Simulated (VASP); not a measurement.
# What PBE and r²SCAN cost for Re2GeSe3

The system is a crystal of composition Re2GeSe3. A run at the r²SCAN level (6 atoms, 12×12×4 k mesh) needed 22 min in VASP, with 1 MPI rank on an AMD EPYC (Zen 5).

Cell: 6 atoms, space group P-6m2, edges of 3.936, 3.936 and 10.429 Å, angles of 90°, 90° and 120°, 23.32 Å³ per atom. Single points with forces, stress and fields on a grid, run with VASP 6.6.1. Settings: a 12×12×4 k mesh. Each one ran with 1 MPI rank on an AMD EPYC (Zen 5).

| Method | Basis | Gap (eV) | Pressure (GPa) | Largest force (eV/Å) | Wall time | Notes |
| --- | --- | --- | --- | --- | --- | --- |
| PBE | PAW (Ge_d, Re, Se), 600 eV | none | 0.2 | 0.081 | 14 min | spin-polarised; also populations |
| r²SCAN | PAW (Ge_d, Re, Se), 660 eV | none | −1.8 | 0.426 | 22 min | no spin polarisation |

No cost ratio is given, since the runs differ in settings. The time of r²SCAN includes a first step with PBE, which took 5.3 min.

Each step of the r²SCAN run was launched with `mpirun -np 1 vasp_std > vasp.out`.

Times are wall-clock times, each measured once on a shared host, where other jobs can slow it. The results hold for the settings shown, and need not be converged.
